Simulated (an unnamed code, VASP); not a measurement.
# The cost of calculations on Mg2PtSi

The system is a crystal of composition Mg2PtSi. A run at the HSE06 level (8 atoms, 3×3×1 k mesh) finished in 6.6 min in VASP, with 1 MPI rank on an AMD EPYC 7R13 (Zen 3).

Starting cell: 8 atoms, space group P6_3/mmc, edges of 4.269, 4.269 and 8.511 Å, angles of 90°, 90° and 120°, 16.79 Å³ per atom. Relaxation of cell and atoms, run with the unnamed code. Settings: plane waves to 420 eV with PAW; a 12×12×6 k mesh; no spin polarisation; PBE. Result: relaxed volume 17.23 Å³/atom, no gap.

Another cell: 8 atoms, space group P6_3/mmc, edges of 4.216, 4.216 and 8.466 Å, angles of 90°, 90° and 60°, 16.29 Å³ per atom. Single point with forces, stress and fields on a grid, computed with VASP 6.6.1. Settings: plane waves to 520 eV with PAW (Mg, Pt, Si); a 3×3×1 k mesh; no spin polarisation. HSE06 took 6.6 min with 1 MPI rank on an AMD EPYC 7R13 (Zen 3). Result: no gap, pressure 2.4 GPa, largest force 0.473 eV/Å.

The time of HSE06 includes a first step with PBE, which took 17 s. A busy host probably lengthened the run of HSE06.

Each step of the HSE06 run was launched with `mpirun -np 1 vasp_std > vasp.out`.

Times are wall-clock times, each measured once on a shared host, where other jobs can slow it. The unnamed code was a development build of December 2026. The 3×3×1 mesh is coarse, and a denser one would cost more. The results hold for the settings shown, and need not be converged.
